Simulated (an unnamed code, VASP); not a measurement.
# How long does HSE06 take for SnSi23O48?

The system is a supercell of composition SnSi23O48. A run at the HSE06 level (72 atoms, 1×1×1 k mesh) took 10 min in VASP, on one NVIDIA H100 GPU and 4 MPI ranks on an AMD EPYC 7R13 (Zen 3).

Cell: 72 atoms, edges of 10.042, 10.042 and 11.019 Å, angles of 90°, 90° and 120°, 13.36 Å³ per atom. Single points with forces and stress, computed with VASP 6.6.1. Settings: a 1×1×1 k mesh; no spin polarisation.
- PBE (plane waves to 520 eV with PAW (O, Si, Sn_d); also fields on a grid): 7.4 min with 1 MPI rank on an AMD EPYC (Zen 5); gap 4.40 eV, pressure 0.6 GPa, largest force 0.046 eV/Å
- r²SCAN (plane waves to 580 eV with PAW (O, Si, Sn_d)): 23 min with 1 MPI rank on an AMD EPYC (Zen 5); gap 5.06 eV, pressure −4.8 GPa, largest force 0.351 eV/Å
- HSE06 (plane waves to 520 eV with PAW (O, Si, Sn_d); PRECFOCK = Fast): 10 min on one NVIDIA H100 GPU and 4 MPI ranks on an AMD EPYC 7R13 (Zen 3); gap 6.32 eV, pressure −4.9 GPa, largest force 0.548 eV/Å

No ratio to PBE is drawn for r²SCAN or HSE06, since the runs differ in hardware or settings. From PBE to HSE06 the gap goes from 4.40 to 6.32 eV. The times of r²SCAN and HSE06 include a first step with PBE, which took 7.2 min and 2.2 min. A busy host probably lengthened the run of HSE06.

The cell is the same as above. Single points with forces, run with the unnamed code. Settings: no spin polarisation. Each run used 8 threads of an Intel Xeon 6975P-C (Granite Rapids).
- PBE (plane waves to 420 eV with PAW (an earlier set); 2×2×2 shifted mesh; started from an earlier run; also populations and analysis of states): gap 4.53 eV, largest force 0.021 eV/Å
- r²SCAN (plane waves to 500 eV with PAW (an earlier set); 1×1×1 mesh): gap 5.05 eV, largest force 0.393 eV/Å
- HSE06 (plane waves to 420 eV with PAW (an earlier set); 1×1×1 mesh; started from an earlier run; also populations and analysis of states): gap 6.32 eV, largest force 0.562 eV/Å

No ratio to PBE is drawn for r²SCAN or HSE06, since the runs differ in settings.

Each step of the HSE06 (VASP) run was launched with `mpirun -np 4 vasp_gam > vasp.out`.

Each time is the wall time of a single run on a host shared with other jobs, which makes it rough. Other jobs may have used the GPU too. The unnamed code was a development build of December 2026. Gaps lie between the cell's highest filled and lowest empty level on the k mesh. The 1×1×1 mesh is coarse, and a denser one would cost more. The results hold for the settings shown, and need not be converged.
